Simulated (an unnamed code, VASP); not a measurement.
# Cu2SiO3: results and run times by method

The system is a crystal of composition Cu2SiO3. A relaxation of cell and atoms at the r²SCAN+rVV10 level (6 atoms, 10×10×10 k mesh) needed 90 s in the unnamed code, on 2 threads of an Intel Xeon 6975P-C (Granite Rapids).

Starting cell: 6 atoms, space group Immm, edges of 6.622 Å, angles of 154.7°, 151° and 38.9°, 10.04 Å³ per atom. Relaxation of cell and atoms, run with the unnamed code. Settings: plane waves to 500 eV with PAW; a 10×10×10 k mesh; no spin polarisation. r²SCAN+rVV10 took 90 s on 2 threads of an Intel Xeon 6975P-C (Granite Rapids). Result: relaxed volume 10.05 Å³/atom, no gap.

Another cell: 6 atoms, space group Immm, edges of 6.517 Å, angles of 155.6°, 150.6° and 38.6°, 9.36 Å³ per atom. Single point with forces, stress and fields on a grid, run with VASP 6.6.1. Settings: plane waves to 520 eV with PAW (Cu, O, Si); an 8×8×8 k mesh; no spin polarisation; PBEsol. Result: no gap, pressure 0.8 GPa, largest force 0.018 eV/Å.

The r²SCAN+rVV10 run was launched with `dft run input.yaml --threads 2 --pin off --max-ram 2211MiB --backend cpu --events-out ev --progress --plain --runs-dir out`.

Each time is the wall time of a single run on a shared host, where other jobs can slow it. The times of the unnamed code are those of a development build of December 2026. The results hold for the settings shown, and need not be converged.
